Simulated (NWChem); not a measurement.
C2HCl2F: results and run times by method

C2HCl2F (SMILES FC(Cl)=CCl) has 6 atoms, and is taken here as neutral and with spin multiplicity 1. A run at the MP2/6-31+G* level (100 basis functions) took 69 s in NWChem, on 1 thread of an Intel Xeon Platinum 8488C (Sapphire Rapids). Every run below took under five minutes.

Neighbour distances: C–Cl 1.71 Å, C–F 1.33 Å, C–C 1.33 Å, C–H 1.08 Å. Single points with forces, computed with NWChem 7.3.0.

Method  Basis                    Energy (hartree)  Correlation energy (hartree)  HOMO–LUMO gap (eV)  Dipole (D)  Wall time  Hardware                                               Notes
HF      3-21G (55 functions)     −1089.31936       –                             14.09               1.81        2.2 s      1 thread, AMD EPYC 9R45 (Zen 5)
B3LYP   6-31+G* (100 functions)  −1097.00912       –                             6.57                1.45        18 s       1 thread, AMD EPYC 9R45 (Zen 5)
PBE0    def2-SVP (83 functions)  −1096.10568       –                             7.09                1.30        26 s       1 thread, Intel Xeon Platinum 8488C (Sapphire Rapids)
MP2     6-31+G* (100 functions)  −1095.36201       −0.68809                      –                   –           69 s       1 thread, Intel Xeon Platinum 8488C (Sapphire Rapids)  13 frozen orbitals

No ratio to HF/3-21G is drawn for B3LYP/6-31+G*, PBE0/def2-SVP or MP2/6-31+G*, since the runs differ in hardware or settings.

The MP2/6-31+G* run was launched with:
    python run.py

Times are wall-clock times, each measured once on a host shared with other jobs, which makes it rough. Results belong to these settings; their convergence is not shown here.
